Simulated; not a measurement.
The cost of calculations on WH8S

WH8S has 10 atoms, and is taken here as neutral and with spin multiplicity 1. A geometry optimisation at the B3LYP-D4/def2-SVP level (90 basis functions) finished in 19 s, on 2 threads of an Arm Neoverse V1. Every run below took under a minute.

Neighbour distances at the start: W–S 2.40 Å, W–H 1.67 to 1.72 Å, S–H 1.36 Å, H–H 0.72 Å. No bond of normal length joins WH6S and H2, which come within 2.38 Å. Geometry optimisation, computed with an electronic-structure code. Settings: def2-SVP (90 functions); core potential. B3LYP-D4 took 19 s on 2 threads of an Arm Neoverse V1. Result: energy −469.91354 hartree, dipole 1.04 D.

Neighbour distances at the start: W–S 2.40 Å, W–H 1.68 to 1.73 Å, S–H 1.37 Å, H–H 0.73 Å. No bond of normal length joins WH6S and H2, which come within 2.32 Å. Geometry optimisation, run with an electronic-structure code. Settings: def2-SVP (90 functions); core potential. PBE took 15 s on 2 threads of an Arm Neoverse V1. Result: energy −469.70266 hartree, dipole 1.04 D.

The B3LYP-D4 run was launched with:
    dft run input.yaml --threads 2 --pin off --max-ram 3072MiB --backend cpu --events-out ev --progress --plain --runs-dir out

Times are wall-clock times, each measured once on a host shared with other jobs, which makes it rough. The program was a development build of December 2026, and later builds may differ in speed. Unless noted, its times include a search for a lower state from other starts. Results belong to these settings; their convergence is not shown here.
